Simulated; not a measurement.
The cost of calculations on C4H5N3Se

C4H5N3Se (SMILES C[Se]c1nccnn1) has 13 atoms, and is taken here as neutral and with spin multiplicity 1. A run at the CCSD(T)/def2-SVP level (155 basis functions) took 65 s, on 4 threads of an Arm Neoverse V1. Every run below took under five minutes.

Neighbour distances include: C–Se 1.90 to 1.96 Å, N–N 1.32 Å, C–N 1.32 to 1.34 Å, C–C 1.40 Å. Single points, run with an electronic-structure code. Each one ran with 4 threads of an Arm Neoverse V1.

Method   Basis                       Energy (hartree)  Correlation energy (hartree)  Wall time  Notes
MP2      def2-TZVPP (335 functions)  −2719.13134       −1.50317                      14 s       16 frozen orbitals
CCSD(T)  def2-SVP (155 functions)    −2718.29093       −1.32606                      65 s       16 frozen orbitals

No cost ratio is given, since the runs differ in settings.

Another geometry was used too. Neighbour distances include: C–Se 1.86 to 1.95 Å, N–N 1.30 Å, C–N 1.31 to 1.34 Å, C–C 1.40 Å. Single point, computed with an electronic-structure code. Settings: def2-SVP (155 functions); no search from other starts. r²SCAN-D4 took 2.5 s on 4 threads of an Arm Neoverse V1. Result: energy −2720.47604 hartree.

The CCSD(T)/def2-SVP run was launched with:
    dft run input.yaml --threads 4 --pin off --max-ram 7830MiB --events-out events.jsonl --progress --plain --runs-dir runs

Each time is the wall time of a single run on a shared host, where other jobs can slow it. The program was a development build of December 2026, and later builds may differ in speed. Unless noted, its times include a search for a lower state from other starts. Results belong to these settings; their convergence is not shown here.
